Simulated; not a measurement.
# C5H8BN: results and run times by method

C5H8BN (SMILES CC1=CC(N)=CB1) has 15 atoms, and is taken here as neutral and with spin multiplicity 1. A run at the r²SCAN-D4/def2-SVP level (138 basis functions) needed 1.3 s, on 2 threads of an Intel Xeon 6975P-C (Granite Rapids). Every run below took under ten seconds.

Neighbour distances include: C–N 1.35 Å, C–C 1.33 to 1.49 Å, B–C 1.51 to 1.61 Å, N–H 1.00 Å. Single points, run with an electronic-structure code. Each run used 2 threads of an Intel Xeon 6975P-C (Granite Rapids).

| Method | Basis | Energy (hartree) | HOMO–LUMO gap (eV) | Wall time | Notes |
| --- | --- | --- | --- | --- | --- |
| r²SCAN-D4 | def2-SVP (138 functions) | −274.54237 | 2.03 | 1.3 s | no search from other starts |
| HF | STO-3G (43 functions) | −269.73096 | – | 0.18 s |  |

No ratio is drawn from the two times, since the runs differ in settings.

The r²SCAN-D4/def2-SVP run was launched with `dft run input.yaml --threads 2 --pin off --max-ram 5220MiB --events-out events.jsonl --progress --plain --runs-dir runs`.

Each time is the wall time of a single run on a shared host, where other jobs can slow it. The program was a development build of December 2026, and later builds may differ in speed. Unless noted, its times include a search for a lower state from other starts. Results belong to these settings; their convergence is not shown here.
